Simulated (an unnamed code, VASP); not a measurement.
LaAg2Si2 at 2 levels of theory: results, times and hardware

The system is a periodic cell of composition LaAg2Si2. A run at the r²SCAN level (25 atoms, 3×3×3 k mesh) finished in 14 s in the unnamed code, on 8 threads of an Intel Xeon Platinum 8259CL (Cascade Lake).

Cell: 25 atoms, space group I4/mmm, edges of 8.647 Å, angles of 104°, 112.3° and 112.3°, 19.77 Å³ per atom. Single point with forces, stress and fields on a grid, run with the unnamed code. Settings: plane waves to 500 eV with PAW; a 3×3×3 k mesh; no spin polarisation. r²SCAN took 14 s on 8 threads of an Intel Xeon Platinum 8259CL (Cascade Lake). Result: no gap, pressure 0.0 GPa.

Another cell: 25 atoms, space group I4/mmm, edges of 8.547 Å, angles of 103.9°, 112.3° and 112.3°, 19.09 Å³ per atom. Single point with forces and stress, run with VASP 6.6.1. Settings: plane waves to 500 eV with PAW (Ag, La, Si); a 3×3×3 k mesh; no spin polarisation; PBEsol with 1 MPI rank on an Intel Xeon. Result: no gap, pressure −0.1 GPa, largest force 0.010 eV/Å.

The r²SCAN run was launched with:
    dft run input.yaml --threads 8 --pin off --max-ram 14336MiB --backend cpu --events-out ev --progress --plain --runs-dir out

Times are wall-clock times, each measured once on a host shared with other jobs, which makes it rough. The times of the unnamed code are those of a development build of December 2026. Results belong to these settings; their convergence is not shown here.
